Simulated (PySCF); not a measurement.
# Timings for CH2ClFNa: ωB97X and LC-ωPBE

CH2ClFNa has 6 atoms, and is taken here with a charge of +1 and with spin multiplicity 1. A run at the LC-ωPBE/def2-TZVP level (143 basis functions) finished in 6.7 s in PySCF, on 1 thread of an Intel Xeon at 2.6 GHz. Every run below took under ten seconds.

Neighbour distances include: Na–Cl 2.83 Å, C–Cl 1.78 Å, Na–F 2.27 Å, C–F 1.38 Å. Single points, run with PySCF 2.14.0 (with in-house routines). Settings: def2-TZVP (143 functions); density fitting. Each one ran with 1 thread of an Intel Xeon at 2.6 GHz.

| Method | Energy (hartree) | HOMO–LUMO gap (eV) | Wall time |
| --- | --- | --- | --- |
| LC-ωPBE | −761.26003 | 12.60 | 6.7 s |
| ωB97X-D3(BJ) | −761.57918 | 12.19 | 3.2 s |

Each time is the wall time of a single run on a shared host, where other jobs can slow it. The results hold for the settings shown, and need not be converged.
